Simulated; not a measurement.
# What PBE and CCSD(T) cost for B2H3S

B2H3S has 6 atoms, and is taken here as neutral and with spin multiplicity 2. A run at the CCSD(T)/def2-TZVPP level (146 basis functions) needed 42 s, on 2 threads of an Arm Neoverse V2. Every run below took under a minute.

Neighbour distances: B–S 1.74 Å, B–B 1.47 Å, S–H 1.37 Å, B–H 1.18 Å. Single points, computed with an electronic-structure code. Settings: def2-TZVPP (146 functions); unrestricted. Hardware for each run: 2 threads of an Arm Neoverse V2.

| Method | Energy (hartree) | Correlation energy (hartree) | Wall time | Notes |
| --- | --- | --- | --- | --- |
| PBE-D4 | −449.31048 | – | 4.1 s |  |
| r²SCAN-D4 | −449.50208 | – | 9.0 s |  |
| B3LYP-D4 | −449.59687 | – | 4.2 s |  |
| PBE0-D4 | −449.34971 | – | 4.2 s |  |
| ωB97M-V | −449.49679 | – | 25 s |  |
| CCSD(T) | −448.93530 | −0.43323 | 42 s | 7 frozen orbitals |

No ratio to PBE-D4 is drawn for the higher levels, because of different settings or searches for a lower state.

The CCSD(T) run was launched with `dft run in.yaml --threads 2 --pin off --events-out ev --progress --plain --max-ram 4352MiB`.

Times are wall-clock times, each measured once on a shared host, where other jobs can slow it. The times of the program are those of a development build of December 2026. Unless noted, its times include a search for a lower state from other starts. The results hold for the settings shown, and need not be converged.
